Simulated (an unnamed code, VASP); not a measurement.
# What r²SCAN cost for TlSnBr5

The system is a crystal of composition TlSnBr5. A relaxation of cell and atoms at the r²SCAN+rVV10 level (7 atoms, 6×6×4 k mesh) needed 1.7 min in the unnamed code, on 4 threads of an Arm Neoverse V1.

Starting cell: 7 atoms, space group P4/mmm, edges of 5.000, 5.000 and 7.828 Å, angles of 90°, 27.96 Å³ per atom. Relaxation of cell and atoms, run with the unnamed code. Settings: plane waves to 500 eV with PAW; a 6×6×4 k mesh; no spin polarisation. r²SCAN+rVV10 took 1.7 min on 4 threads of an Arm Neoverse V1. Result: relaxed volume 28.89 Å³/atom, no gap.

The cell is the same as at the start above. Single point with forces and stress, run with VASP 6.6.1. Settings: plane waves to 500 eV with PAW (Br, Sn_d, Tl_d); a 4×4×2 k mesh; no spin polarisation; PBEsol. Result: no gap, pressure 0.0 GPa.

The r²SCAN+rVV10 run was launched with `dft run input.yaml --threads 4 --pin off --max-ram 4608MiB --backend cpu --events-out ev --progress --plain --runs-dir out`.

Times are wall-clock times, each measured once on a shared host, where other jobs can slow it. The unnamed code was a development build of December 2026, and later builds may differ in speed. The results hold for the settings shown, and need not be converged.
